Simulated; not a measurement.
C2H8InP: results and run times by method

C2H8InP has 12 atoms, and is taken here as neutral and with spin multiplicity 1. A run at the CCSD(T)/def2-TZVP level (197 basis functions) finished in 86 s, on 4 threads of an Intel Xeon at 2.5 GHz, building on an earlier run. Every run below took under five minutes.

Neighbour distances: In–P 2.53 Å, In–C 2.17 Å, P–H 1.43 Å, C–H 1.10 Å. Single points, computed with an electronic-structure code. Settings: def2-TZVP (197 functions); no search from other starts; core potential; started from an earlier run. Hardware for each run: 4 threads of an Intel Xeon at 2.5 GHz.

Method      Energy (hartree)  Correlation energy (hartree)  HOMO–LUMO gap (eV)  Wall time  Notes
LDA         −610.17833        –                             3.63                2.5 s
PBE-D4      −612.28139        –                             3.73                4.3 s
r²SCAN-D4   −612.54526        –                             4.16                6.5 s
HSE06-D4    −612.31277        –                             4.69                5.5 s
r²SCANh-D4  −612.52702        –                             4.78                8.0 s
ωB97M-V     −612.41450        –                             8.87                15 s
RPA@PBE     −611.60750        −1.28644                      –                   8.0 s      11 frozen orbitals
CCSD(T)     −611.24317        −0.86829                      –                   86 s       11 frozen orbitals

No ratio to PBE-D4 is drawn for the higher levels, because of a start from an earlier run.

The CCSD(T) run was launched with:
    dft run in.yaml --threads 4 --pin off --events-out ev --progress --plain --max-ram 3916MiB

Each time is the wall time of a single run on a shared host, where other jobs can slow it. The times of the program are those of a development build of December 2026. The results hold for the settings shown, and need not be converged.
